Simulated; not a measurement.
# Timings for C4H9BF2: r²SCAN and PBE0

C4H9BF2 (SMILES CC(C)(C)B(F)F) has 16 atoms, and is taken here as neutral and with spin multiplicity 3, which need not be its ground state. A run at the PBE0/def2-TZVP level (271 basis functions) finished in 11 s, on 4 threads of an Arm Neoverse V1. Every run below took under a minute.

Neighbour distances: B–F 1.32 Å, C–C 1.53 to 1.54 Å, B–C 1.57 Å, C–H 1.09 Å. Single point with forces, run with an electronic-structure code. Settings: def2-TZVP (271 functions); unrestricted. PBE0 took 11 s on 4 threads of an Arm Neoverse V1. Result: energy −381.99895 hartree, dipole 4.83 D.

Another geometry was used too. Neighbour distances: B–F 1.32 Å, C–C 1.53 to 1.54 Å, B–C 1.60 Å, C–H 1.09 Å. Single point, run with an electronic-structure code. Settings: def2-SVP (143 functions); unrestricted; no search from other starts. r²SCAN-D4 took 3.6 s on 4 threads of an Arm Neoverse V1. Result: energy −381.78038 hartree.

The PBE0/def2-TZVP run was launched with `dft run in.yaml --threads 4 --pin off --events-out ev --progress --plain --max-ram 11315MiB`.

Each time is the wall time of a single run on a host shared with other jobs, which makes it rough. The times of the program are those of a development build of December 2026. Unless noted, its times include a search for a lower state from other starts. Results belong to these settings; their convergence is not shown here.
